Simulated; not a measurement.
Timings for CH2BF2NS: BLYP, CCSD(T) and more

CH2BF2NS (SMILES FC1(F)NBS1) has 8 atoms, and is taken here as neutral and with spin multiplicity 1. A run at the CCSD(T)/def2-TZVPP level (225 basis functions) took 2.3 min, on 4 threads of an Arm Neoverse V2. Every run below took under five minutes.

Neighbour distances include: C–S 1.85 Å, B–S 1.83 Å, C–F 1.34 Å, C–N 1.41 Å. Single points, computed with an electronic-structure code. Each run used 4 threads of an Arm Neoverse V2.

Method      Basis                       Energy (hartree)  Correlation energy (hartree)  HOMO–LUMO gap (eV)  Dipole (D)  Wall time  Notes
BLYP-D4     def2-TZVPP (225 functions)  −716.93755        –                             4.74                –           2.1 s
revPBE-D4   def2-TZVPP (225 functions)  −716.82916        –                             4.79                –           1.9 s
B97M-V      def2-TZVPP (225 functions)  −716.81153        –                             5.44                –           8.5 s
r²SCAN-D4   def2-TZVPP (225 functions)  −716.80925        –                             5.35                2.31        4.8 s      also forces
HSE06-D4    def2-TZVPP (225 functions)  −716.49862        –                             6.17                –           3.0 s
PBE0-D4     def2-TZVPP (225 functions)  −716.52044        –                             6.95                –           2.8 s
r²SCANh-D4  def2-TZVPP (225 functions)  −716.79037        –                             6.15                –           4.8 s
PBE-QIDH    def2-TZVPP (225 functions)  −716.38445        –                             –                   –           5.5 s      10 frozen orbitals
MP2         def2-QZVPP (415 functions)  −716.00195        −1.21515                      –                   –           18 s       10 frozen orbitals
RPA@PBE     def2-TZVPP (225 functions)  −716.42670        −1.73924                      –                   –           5.5 s      10 frozen orbitals
CCSD(T)     def2-TZVPP (225 functions)  −715.95287        −1.19085                      –                   –           2.3 min    10 frozen orbitals

On like hardware and at like settings, PBE-QIDH/def2-TZVPP took about 2.6 times as long as BLYP-D4/def2-TZVPP, RPA@PBE/def2-TZVPP about 2.6 times and CCSD(T)/def2-TZVPP about 66 times. No ratio to BLYP-D4/def2-TZVPP is drawn for r²SCAN-D4/def2-TZVPP or MP2/def2-QZVPP, since the runs differ in settings.

The CCSD(T)/def2-TZVPP run was launched with:
    dft run in.yaml --threads 4 --pin off --events-out ev --progress --plain --max-ram 10444MiB

Times are wall-clock times, each measured once on a host shared with other jobs, which makes it rough. The times of the program are those of a development build of December 2026. Unless noted, its times include a search for a lower state from other starts. The results hold for the settings shown, and need not be converged.
